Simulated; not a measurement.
# Zn35AlO36 at 3 levels of theory: results, times and hardware

The system is a supercell of composition Zn35AlO36. A run at the HSE06 level (72 atoms, 1×1×1 k mesh) finished in 5.2 min, on 8 threads of an Arm Neoverse V2, building on an earlier run. Every run below took under ten minutes.

Cell: 72 atoms, edges of 9.840, 9.840 and 10.588 Å, angles of 90°, 90° and 120°, 12.33 Å³ per atom. Single points with forces, run with an electronic-structure code. Settings: spin-polarised; total moment held. Each run used 8 threads of an Arm Neoverse V2.

| Method | Basis | k mesh | Gap (eV) | Largest force (eV/Å) | Net moment (μB) | Wall time | Notes |
| --- | --- | --- | --- | --- | --- | --- | --- |
| PBE | PAW (an earlier set), 420 eV | 2×2×2 shifted | none | 0.092 | 1.00 | 3.2 min | started from an earlier run; also populations, field gradients and analysis of states |
| r²SCAN | PAW (an earlier set), 500 eV | 2×2×2 shifted | none | 0.064 | 1.00 | 5.0 min |  |
| HSE06 | PAW (an earlier set), 420 eV | 1×1×1 | 0.30 | 0.127 | 1.00 | 5.2 min | started from an earlier run; also populations, field gradients and analysis of states |

No ratio to PBE is drawn for r²SCAN or HSE06, since the runs differ in settings. At one k point in this cell, the results of HSE06 may be off.

The HSE06 run was launched with `dft run input.yaml --threads 8 --pin off --max-ram 19783MiB --backend cpu --events-out ev --progress --plain --runs-dir out`.

Each time is the wall time of a single run on a shared host, where other jobs can slow it. The program was a development build of December 2026, and later builds may differ in speed. With spin, its times can include a search for a lower state. Gaps lie between the cell's highest filled and lowest empty level on the k mesh. The 1×1×1 mesh is coarse, and a denser one would cost more. The results hold for the settings shown, and need not be converged.
